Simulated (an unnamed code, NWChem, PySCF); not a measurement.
# How long does CCSD(T) take for C2H3F3O?

C2H3F3O (SMILES FCOC(F)F) has 9 atoms, and is taken here as neutral and with spin multiplicity 1. A run at the CCSD(T)/def2-TZVPP level (228 basis functions) took 2.4 min in the unnamed code, on 4 threads of an Arm Neoverse V2.

Neighbour distances: C–F 1.33 to 1.37 Å, C–O 1.37 to 1.38 Å, C–H 1.09 Å. Single points, computed with the unnamed code. Hardware for each run: 4 threads of an Arm Neoverse V2.

| Method | Basis | Energy (hartree) | Correlation energy (hartree) | HOMO–LUMO gap (eV) | Dipole (D) | Wall time | Notes |
| --- | --- | --- | --- | --- | --- | --- | --- |
| BLYP-D4 | def2-TZVPP (228 functions) | −452.90989 | – | 8.58 | – | 1.3 s |  |
| revPBE-D4 | def2-TZVPP (228 functions) | −452.83186 | – | 8.69 | – | 1.2 s |  |
| B97M-V | def2-TZVPP (228 functions) | −452.83311 | – | 9.49 | – | 6.0 s |  |
| r²SCAN-D4 | def2-TZVPP (228 functions) | −452.76471 | – | 9.72 | 1.54 | 3.0 s | also forces |
| HSE06-D4 | def2-TZVPP (228 functions) | −452.49643 | – | 10.58 | – | 1.9 s |  |
| PBE0-D4 | def2-TZVPP (228 functions) | −452.51599 | – | 11.36 | – | 1.8 s |  |
| r²SCAN0-D4 | def2-TZVPP (228 functions) | −452.70422 | – | 12.13 | – | 3.2 s |  |
| B2PLYP | def2-TZVPP (228 functions) | −452.69228 | – | – | – | 3.4 s | 6 frozen orbitals |
| MP2 | def2-QZVPP (432 functions) | −452.29893 | −1.41919 | – | – | 13 s | 6 frozen orbitals |
| RPA@PBE | def2-TZVPP (228 functions) | −452.77248 | −1.98938 | – | – | 3.6 s | 6 frozen orbitals |
| CCSD(T) | def2-TZVPP (228 functions) | −452.22618 | −1.36620 | – | – | 2.4 min | 6 frozen orbitals |

At the same numerical settings on the same kind of machine, B2PLYP/def2-TZVPP took about 2.6 times as long as BLYP-D4/def2-TZVPP, RPA@PBE/def2-TZVPP about 2.7 times and CCSD(T)/def2-TZVPP about 110 times. No ratio to BLYP-D4/def2-TZVPP is drawn for r²SCAN-D4/def2-TZVPP or MP2/def2-QZVPP, since the runs differ in settings.

Neighbour distances: C–F 1.33 to 1.37 Å, C–O 1.37 to 1.38 Å, C–H 1.09 Å. Single points, run with PySCF 2.14.0. Each one ran with 1 thread of an Intel Xeon at 2.7 GHz.

| Method | Basis | Energy (hartree) | Correlation energy (hartree) | HOMO–LUMO gap (eV) | Dipole (D) | Notes |
| --- | --- | --- | --- | --- | --- | --- |
| HF | def2-SVP (99 functions) | −450.30319 | – | 19.54 | 1.94 | also forces |
| PBE0 | def2-SVP (99 functions) | −451.96733 | – | 11.81 | 1.62 | also forces |
| B2PLYP | 3-21G (60 functions) | −449.80553 | – | – | – | 6 frozen orbitals |
| MP2 | 6-311+G** (150 functions) | −451.89135 | −1.09893 | – | – | 6 frozen orbitals; also forces |
| CCSD | 6-31G (60 functions) | −451.15902 | −0.67075 | – | – | 6 frozen orbitals |

The geometry is the same as just above. Single points, run with NWChem 7.3.0. Each one ran with 1 thread of an Intel Xeon 6975P-C (Granite Rapids).

| Method | Basis | Energy (hartree) | Correlation energy (hartree) | Notes |
| --- | --- | --- | --- | --- |
| HF | def2-SVP (99 functions) | −450.30319 | – | also forces |
| PBE0 | def2-SVP (99 functions) | −451.96733 | – | also forces |
| B2PLYP | 3-21G (60 functions) | −449.80553 | – | 6 frozen orbitals |
| CCSD | 6-31G (60 functions) | −451.15902 | −0.67075 | 6 frozen orbitals |

No ratio to HF/def2-SVP is drawn for PBE0/def2-SVP, B2PLYP/3-21G or CCSD/6-31G, since the runs differ in settings.

The CCSD(T)/def2-TZVPP run was launched with `dft run in.yaml --threads 4 --pin off --events-out ev --progress --plain --max-ram 10444MiB`.

Each time is the wall time of a single run on a host shared with other jobs, which makes it rough. The unnamed code was a development build of December 2026, and later builds may differ in speed. Unless noted, its times include a search for a lower state from other starts. Results belong to these settings; their convergence is not shown here.
